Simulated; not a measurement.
# The cost of calculations on C2H5N

C2H5N has 8 atoms, and is taken here as neutral and with spin multiplicity 1. A run at the CCSD(T)/def2-TZVPP level (163 basis functions) took 18 s, on 2 threads of an Arm Neoverse V2. Every run below took under a minute.

Neighbour distances: C–C 1.20 Å, N–H 1.01 Å, C–H 1.06 to 1.08 Å. No bond of normal length joins C2H2 and NH3, which come within 2.20 Å. Single points, computed with an electronic-structure code. Settings: def2-TZVPP (163 functions). Each run used 2 threads of an Arm Neoverse V2.
- PBE-D4: 0.95 s; energy −133.77190 hartree
- r²SCAN-D4: 1.8 s; energy −133.86249 hartree
- B3LYP-D4: 1.3 s; energy −133.96352 hartree
- PBE0-D4: 1.2 s; energy −133.78138 hartree, HOMO–LUMO gap 8.55 eV
- ωB97M-V: 3.8 s; energy −133.88336 hartree
- CCSD(T) (3 frozen orbitals): 18 s; energy −133.67113 hartree, correlation energy −0.59385 hartree

On like hardware and at like settings, ωB97M-V took about 2.1 times as long as r²SCAN-D4, and CCSD(T) about 9.7 times.

The CCSD(T) run was launched with `dft run in.yaml --threads 2 --pin off --events-out ev --progress --plain --max-ram 4352MiB`.

Each time is the wall time of a single run on a host shared with other jobs, which makes it rough. The program was a development build of December 2026, and later builds may differ in speed. Unless noted, its times include a search for a lower state from other starts. Results belong to these settings; their convergence is not shown here.
